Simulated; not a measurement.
# InH3F at 4 levels of theory: results, times and hardware

InH3F has 5 atoms, and is taken here as neutral and with spin multiplicity 2. A run at the CCSD(T)/def2-TZVPPD level (147 basis functions) needed 55 s, on 4 threads of an Arm Neoverse V2, building on an earlier run.

Neighbour distances: In–F 2.07 Å, In–H 1.78 Å. Single points, computed with an electronic-structure code. Settings: unrestricted; core potential. Hardware for each run: 4 threads of an Arm Neoverse V2.

| Method | Basis | Energy (hartree) | Correlation energy (hartree) | Wall time | Notes |
| --- | --- | --- | --- | --- | --- |
| PBE-D4 | def2-TZVPD (123 functions) | −291.62485 | – | 1.4 s | no search from other starts; started from an earlier run |
| r²SCAN-D4 | def2-TZVPD (123 functions) | −291.74786 | – | 4.9 s | no search from other starts; started from an earlier run |
| PBE0-D4 | def2-TZVPD (123 functions) | −291.61116 | – | 11 s |  |
| CCSD(T) | def2-TZVPPD (147 functions) | −290.90802 | −0.59380 | 55 s | 5 frozen orbitals; no search from other starts; started from an earlier run |

No ratio to PBE-D4/def2-TZVPD is drawn for r²SCAN-D4/def2-TZVPD, PBE0-D4/def2-TZVPD or CCSD(T)/def2-TZVPPD, because of different settings or a start from an earlier run.

The CCSD(T)/def2-TZVPPD run was launched with `dft run in.yaml --threads 4 --pin off --events-out ev --progress --plain --max-ram 3916MiB`.

Times are wall-clock times, each measured once on a host shared with other jobs, which makes it rough. The times of the program are those of a development build of December 2026. Unless noted, its times include a search for a lower state from other starts. Results belong to these settings; their convergence is not shown here.
